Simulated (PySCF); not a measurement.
# C2H9AsB2O at 2 levels of theory: results, times and hardware

C2H9AsB2O (SMILES B[AsH]BCOC) has 15 atoms, and is taken here as neutral and with spin multiplicity 1. An NMR calculation at the PBE0/pcSseg-1 level (171 basis functions) finished in 46 s in PySCF, on 1 thread of an Arm Neoverse N1. Every run below took under a minute.

Neighbour distances include: B–As 1.94 Å, C–O 1.40 to 1.42 Å, B–C 1.58 Å, As–H 1.49 Å. NMR calculation with field gradients, computed with PySCF 2.14.0 (with in-house routines). Settings: pcSseg-1 (171 functions); density fitting. PBE0 took 46 s on 1 thread of an Arm Neoverse N1. Result: mean C shielding 115.3 ppm, mean H shielding 26.04 ppm, HOMO–LUMO gap 5.57 eV.

Another geometry was used too. Neighbour distances include: B–As 1.94 to 1.95 Å, C–O 1.40 to 1.42 Å, B–C 1.58 Å, As–H 1.52 Å. NMR calculation, computed with PySCF 2.14.0 (with in-house routines). Settings: pcSseg-1 (171 functions); density fitting; continuum solvent, acetonitrile. B3LYP took 13 s on 1 thread of an AMD EPYC 9R45 (Zen 5). Result: mean C shielding 108.5 ppm, mean H shielding 26.15 ppm, HOMO–LUMO gap 5.02 eV.

Each time is the wall time of a single run on a host shared with other jobs, which makes it rough. Results belong to these settings; their convergence is not shown here.
